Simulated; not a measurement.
# What PBE and HSE06 cost for HfAl143N144

The system is a supercell of composition HfAl143N144 with a charge of +1 per cell. A run at the HSE06 level (288 atoms, 1×1×1 shifted k mesh) took 4.1 min, on one NVIDIA GB200 GPU and 8 threads of an Arm Neoverse V2. Every run below took under five minutes.

Cell: 288 atoms, edges of 12.455, 16.180 and 14.951 Å, angles of 90°, 10.46 Å³ per atom. Single points with forces, populations and analysis of states, computed with an electronic-structure code. Settings: a 1×1×1 shifted k mesh; no spin polarisation; symmetry off.
- PBE (plane waves to 420 eV with PAW): 27 s on one NVIDIA H100 GPU and 4 threads of an AMD EPYC 7R13 (Zen 3); gap 4.46 eV, largest force 0.172 eV/Å
- r²SCAN (plane waves to 500 eV with PAW): 33 s on one NVIDIA H100 GPU and 4 threads of an AMD EPYC 7R13 (Zen 3); gap 4.96 eV, largest force 0.129 eV/Å
- HSE06 (plane waves to 420 eV with PAW): 4.1 min on one NVIDIA GB200 GPU and 8 threads of an Arm Neoverse V2; gap 5.79 eV, largest force 0.125 eV/Å

No ratio to PBE is drawn for r²SCAN or HSE06, since the runs differ in hardware or settings. From PBE to HSE06 the gap goes from 4.46 to 5.79 eV.

The HSE06 run was launched with `dft run in.yaml --threads 8 --pin off --max-ram 118750MiB --runs-dir r --events-out ev --progress --plain --backend cuda --devices 0, --max-vram 170GiB`.

Times are wall-clock times, each measured once on a shared host, where other jobs can slow it. Other jobs may have used the GPU too. The program was a development build of December 2026, and later builds may differ in speed. Gaps lie between the cell's highest filled and lowest empty level on the k mesh. The results hold for the settings shown, and need not be converged.
